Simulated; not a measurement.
How long does CCSD(T) take for ZnBr2?

ZnBr2 has 3 atoms, and is taken here with a charge of −1 and with spin multiplicity 4, which need not be its ground state. A run at the CCSD(T)/def2-SVPD level (116 basis functions) took 17 s, on 4 threads of an AMD EPYC 7B13 (Zen 3), building on an earlier run. Every run below took under a minute.

Neighbour distances: Br–Br 2.94 Å, Zn–Br 2.63 Å. Single points, computed with an electronic-structure code. Settings: unrestricted; no search from other starts; started from an earlier run. Each one ran with 4 threads of an AMD EPYC 7B13 (Zen 3).

Method     Basis                       Energy (hartree)  Correlation energy (hartree)  Wall time  Notes
PBE-D4     def2-TZVPD (165 functions)  −6926.67998       –                             3.5 s
revPBE-D4  def2-TZVPD (165 functions)  −6927.16190       –                             3.1 s
r²SCAN-D4  def2-TZVPD (165 functions)  −6927.67359       –                             6.5 s
HF         def2-TZVPD (165 functions)  −6922.65077       –                             3.6 s
LC-ωPBE    def2-TZVPD (165 functions)  −6926.75858       –                             5.5 s
PBE0-D4    def2-TZVPD (165 functions)  −6926.87241       –                             6.5 s
ωB97M-V    def2-TZVPD (165 functions)  −6927.31849       –                             17 s
MP2        def2-TZVPD (165 functions)  −6923.59531       −0.94455                      4.4 s      27 frozen orbitals
RPA@PBE    def2-TZVPD (165 functions)  −6923.90633       −1.33115                      4.5 s      27 frozen orbitals
CCSD(T)    def2-SVPD (116 functions)   −6922.54710       −0.76407                      17 s       27 frozen orbitals

No ratio to PBE-D4/def2-TZVPD is drawn for the higher levels, because of different settings or a start from an earlier run. The highest filled level lies above zero in at least one run, where the extra charge is then held only by the finite basis.

The CCSD(T)/def2-SVPD run was launched with:
    dft run in.yaml --threads 4 --pin off --events-out ev --progress --plain --max-ram 3916MiB

Times are wall-clock times, each measured once on a host shared with other jobs, which makes it rough. The times of the program are those of a development build of December 2026. Results belong to these settings; their convergence is not shown here.
